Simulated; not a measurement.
What PBE and r²SCAN cost for Ag3SbP2

The system is a crystal of composition Ag3SbP2. A run at the r²SCAN level (12 atoms, 6×6×6 k mesh) took 27 s, on 1 thread of an Intel Xeon 6975P-C (Granite Rapids). Every run below took under a minute.

Cell: 12 atoms, space group Pn-3m, edges of 6.317 Å, angles of 90°, 21.01 Å³ per atom. Single points with forces and stress, run with an electronic-structure code. Settings: no spin polarisation. Each run used 1 thread of an Intel Xeon 6975P-C (Granite Rapids).

Method  Basis        k mesh  Gap (eV)  Pressure (GPa)  Wall time
PBE     PAW, 420 eV  4×4×4   none      0.0             8.0 s
r²SCAN  PAW, 500 eV  6×6×6   none      −1.2            27 s

No ratio is drawn from the two times, since the runs differ in settings.

The r²SCAN run was launched with:
    dft run input.yaml --threads 1 --pin off --max-ram 2560MiB --backend cpu --events-out ev --progress --plain --runs-dir out

Times are wall-clock times, each measured once on a shared host, where other jobs can slow it. The times of the program are those of a development build of December 2026. The results hold for the settings shown, and need not be converged.
